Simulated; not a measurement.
# How long does HSE06 take for Ta7BO19?

The system is a supercell of composition Ta7BO19 with a charge of −1 per cell. A run at the HSE06 level (27 atoms, 1×1×1 shifted k mesh) needed 51 s, on one NVIDIA H100 GPU and 2 threads of an AMD EPYC 7R13 (Zen 3), building on an earlier run. Every run below took under a minute.

Cell: 27 atoms, edges of 12.505, 6.727 and 13.272 Å, angles of 68.6°, 30.1° and 81.3°, 18.07 Å³ per atom. Single points with forces, run with an electronic-structure code. Settings: a 1×1×1 shifted k mesh; spin-polarised; total moment held. Each one ran with one NVIDIA H100 GPU and 2 threads of an AMD EPYC 7R13 (Zen 3).

| Method | Basis | Gap (eV) | Largest force (eV/Å) | Net moment (μB) | Wall time | Notes |
| --- | --- | --- | --- | --- | --- | --- |
| PBEsol | PAW (an earlier set), 550 eV | 0.21 | 0.032 | 1.00 | 8.9 s |  |
| r²SCAN | PAW (an earlier set), 500 eV | 0.32 | 0.285 | 1.00 | 14 s |  |
| HSE06 | PAW (an earlier set), 420 eV | 0.83 | 0.697 | 1.00 | 51 s | started from an earlier run; also populations, field gradients and analysis of states |

No ratio to PBEsol is drawn for r²SCAN or HSE06, since the runs differ in settings. At one k point in this cell, the results of HSE06 may be off.

Each time is the wall time of a single run on a host shared with other jobs, which makes it rough. Other jobs may have used the GPU too. The times of the program are those of a development build of December 2026. With spin, its times can include a search for a lower state. Gaps lie between the cell's highest filled and lowest empty level on the k mesh. The 1×1×1 mesh is coarse, and a denser one would cost more. Results belong to these settings; their convergence is not shown here.
